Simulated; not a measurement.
# The cost of calculations on C3H9FGe

C3H9FGe (SMILES CC(F)[CH2][GeH3]) has 14 atoms, and is taken here as neutral and with spin multiplicity 1. A run at the CCSD(T)/def2-SVP level (133 basis functions) needed 11 s, on 2 threads of an Intel Xeon 6975P-C (Granite Rapids). Every run below took under a minute.

Neighbour distances include: Ge–C 1.98 Å, C–F 1.41 Å, C–C 1.52 Å, Ge–H 1.55 Å. Single points, computed with an electronic-structure code. Each one ran with 2 threads of an Intel Xeon 6975P-C (Granite Rapids).

| Method | Basis | Energy (hartree) | Correlation energy (hartree) | Wall time | Notes |
| --- | --- | --- | --- | --- | --- |
| MP2 | def2-TZVPP (298 functions) | −2294.77062 | −1.04033 | 6.6 s | 13 frozen orbitals |
| CCSD(T) | def2-SVP (133 functions) | −2294.14185 | −0.92871 | 11 s | 13 frozen orbitals |

No ratio is drawn from the two times, since the runs differ in settings.

Another geometry was used too. Neighbour distances include: Ge–C 1.98 Å, C–F 1.40 Å, C–C 1.52 Å, Ge–H 1.49 to 1.50 Å. Single point, run with an electronic-structure code. Settings: def2-SVP (133 functions); no search from other starts. r²SCAN-D4 took 1.4 s on 2 threads of an Intel Xeon 6975P-C (Granite Rapids). Result: energy −2296.02055 hartree, HOMO–LUMO gap 8.59 eV.

The CCSD(T)/def2-SVP run was launched with `dft run input.yaml --threads 2 --pin off --max-ram 5220MiB --events-out events.jsonl --progress --plain --runs-dir runs`.

Each time is the wall time of a single run on a host shared with other jobs, which makes it rough. The program was a development build of December 2026, and later builds may differ in speed. Unless noted, its times include a search for a lower state from other starts. The results hold for the settings shown, and need not be converged.
